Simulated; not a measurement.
# NbCrGe: results and run times by method

The system is a crystal of composition NbCrGe. A run at the r²SCAN level (9 atoms, 6×6×10 k mesh) finished in 2.6 min, on 2 threads of an Arm Neoverse N1. Every run below took under five minutes.

Cell: 9 atoms, space group P-62m, edges of 6.770, 6.770 and 3.377 Å, angles of 90°, 90° and 120°, 14.89 Å³ per atom. Single points with forces, stress, Bader charges and fields on a grid, run with an electronic-structure code. Settings: plane waves to 500 eV with PAW; a 6×6×10 k mesh; no spin polarisation. Each one ran with 2 threads of an Arm Neoverse N1.

| Method | Gap (eV) | Pressure (GPa) | Largest force (eV/Å) | Wall time |
| --- | --- | --- | --- | --- |
| PBE | none | −1.1 | 0.019 | 1.9 min |
| r²SCAN | none | −4.3 | 0.074 | 2.6 min |

No ratio is drawn from the two times, since the runs differ in settings.

The r²SCAN run was launched with `dft run input.yaml --threads 2 --pin off --max-ram 4096MiB --backend cpu --events-out ev --progress --plain --runs-dir out`.

Each time is the wall time of a single run on a host shared with other jobs, which makes it rough. The times of the program are those of a development build of December 2026. Results belong to these settings; their convergence is not shown here.
